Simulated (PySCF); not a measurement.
# The cost of calculations on NH3BrCl

NH3BrCl (SMILES ClBr.N) has 6 atoms, and is taken here as neutral and with spin multiplicity 1. An NMR calculation at the PBE0/pcSseg-2 level (184 basis functions) took 21 s in PySCF, on 1 thread of an Arm Neoverse V1. Every run below took under a minute.

Neighbour distances: Br–Cl 2.18 Å, N–H 1.01 Å. No bond of normal length joins BrCl and NH3, which come within 2.55 Å. TDDFT calculation with polarisability, computed with PySCF 2.14.0 (with in-house routines). Settings: def2-TZVPD (167 functions); density fitting. CAM-B3LYP (6 singlets and 2 triplets) took 18 s on 1 thread of an Arm Neoverse V1. Result: lowest singlet excitation 3.52 eV, HOMO–LUMO gap 7.66 eV.

The geometry is the same as above. NMR calculation with field gradients, run with PySCF 2.14.0 (with in-house routines). Settings: pcSseg-2 (184 functions); density fitting. PBE0 took 21 s on 1 thread of an Arm Neoverse V1. Result: mean H shielding 30.72 ppm, HOMO–LUMO gap 5.26 eV.

Each time is the wall time of a single run on a shared host, where other jobs can slow it. The results hold for the settings shown, and need not be converged.
